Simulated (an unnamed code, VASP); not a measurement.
# Timings for Ga2AsN: PBE, HSE06 and more

The system is a crystal of composition Ga2AsN. A run at the HSE06 level (4 atoms, 4×4×2 k mesh) took 24 min in VASP, with 1 MPI rank on an AMD EPYC (Zen 5).

Cell: 4 atoms, space group P-4m2, edges of 3.604, 3.604 and 5.064 Å, angles of 90°, 16.44 Å³ per atom. Single points with forces and stress, run with VASP 6.6.1. Settings: no spin polarisation.
- PBE (plane waves to 600 eV with PAW (As, Ga_d, N); 6×6×4 mesh): 57 s with 1 MPI rank on an Intel Xeon; no gap, pressure 4.2 GPa, largest force 0.084 eV/Å
- r²SCAN (plane waves to 660 eV with PAW (As, Ga_d, N); 4×4×4 mesh): 1.7 min with 1 MPI rank on an Intel Xeon; no gap, pressure 0.5 GPa, largest force 0.018 eV/Å
- HSE06 (plane waves to 520 eV with PAW (As, Ga_d, N); 4×4×2 mesh; also fields on a grid): 24 min with 1 MPI rank on an AMD EPYC (Zen 5); no gap, pressure 0.6 GPa, largest force 0.200 eV/Å

No ratio to PBE is drawn for r²SCAN or HSE06, since the runs differ in hardware or settings. The times of r²SCAN and HSE06 include a first step with PBE, which took 29 s and 16 s.

Starting cell: 8 atoms, space group P-4m2, edges of 3.673, 3.673 and 10.051 Å, angles of 90°, 16.95 Å³ per atom. Relaxation of cell and atoms, run with the unnamed code. Further output: fields on a grid. Settings: plane waves to 500 eV with PAW; a 6×6×2 k mesh; no spin polarisation; r²SCAN. Result: relaxed volume 16.30 Å³/atom, gap 0.15 eV.

Each step of the HSE06 run was launched with `mpirun -np 1 vasp_std > vasp.out`.

Times are wall-clock times, each measured once on a host shared with other jobs, which makes it rough. Gaps are read on the k mesh, which can miss the band edges. The 4×4×2 mesh is coarse, and a denser one would cost more. The results hold for the settings shown, and need not be converged.
